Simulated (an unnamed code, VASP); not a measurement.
# How long does HSE06 take for Sn3Se?

The system is a crystal of composition Sn3Se. A relaxation of cell and atoms at the HSE06 level (4 atoms, 4×4×4 k mesh) took 76 s in the unnamed code, on one NVIDIA H100 GPU and 2 threads of an AMD EPYC 7R13 (Zen 3).

Starting cell: 4 atoms, space group Fm-3m, edges of 5.279 Å, angles of 60°, 26.01 Å³ per atom. Relaxations of cell and atoms, computed with the unnamed code. Settings: no spin polarisation.

| Method | Basis | k mesh | Relaxed volume (Å³/atom) | Gap (eV) | Wall time | Hardware | Notes |
| --- | --- | --- | --- | --- | --- | --- | --- |
| PBE | PAW, 420 eV | 10×10×10 | 25.90 | none | 39 s | 1 thread, Intel Xeon at 2.7 GHz |  |
| r²SCAN | PAW, 500 eV | 10×10×10 | 25.44 | none | 2.9 min | 1 thread, Intel Xeon at 2.5 GHz (Skylake/Cascade Lake) | also fields on a grid |
| HSE06 | PAW, 420 eV | 4×4×4 | 24.62 | none | 76 s | 1 × NVIDIA H100 + 2 threads, AMD EPYC 7R13 (Zen 3) |  |
| PBE0 | PAW, 420 eV | 4×4×4 | 24.71 | none | 1.9 min | 1 × NVIDIA H100 + 2 threads, AMD EPYC 7R13 (Zen 3) |  |

No ratio to PBE is drawn for r²SCAN, HSE06 or PBE0, since the runs differ in hardware and settings.

The cell is the same as at the start above. Single points, computed with VASP 6.6.1. Settings: plane waves to 520 eV with PAW (Se, Sn_d); no spin polarisation.

| Method | k mesh | Gap (eV) | Pressure (GPa) | Hardware | Notes |
| --- | --- | --- | --- | --- | --- |
| PBE | 6×6×6 | none | −0.2 | 1 MPI rank, Intel Xeon 6975P-C (Granite Rapids) |  |
| r²SCAN | 6×6×6 | none | −0.5 | 1 MPI rank, Intel Xeon 6975P-C (Granite Rapids) |  |
| PBE0 | 4×4×4 | none | −2.9 | 4 MPI ranks, virtual AMD Turin | also fields on a grid |

Each step of the PBE0 (VASP) run was launched with `mpirun -np 4 vasp_std > vasp.out`.

Each time is the wall time of a single run on a shared host, where other jobs can slow it. Other jobs may have used the GPU too. The unnamed code was a development build of December 2026, and later builds may differ in speed. The results hold for the settings shown, and need not be converged.
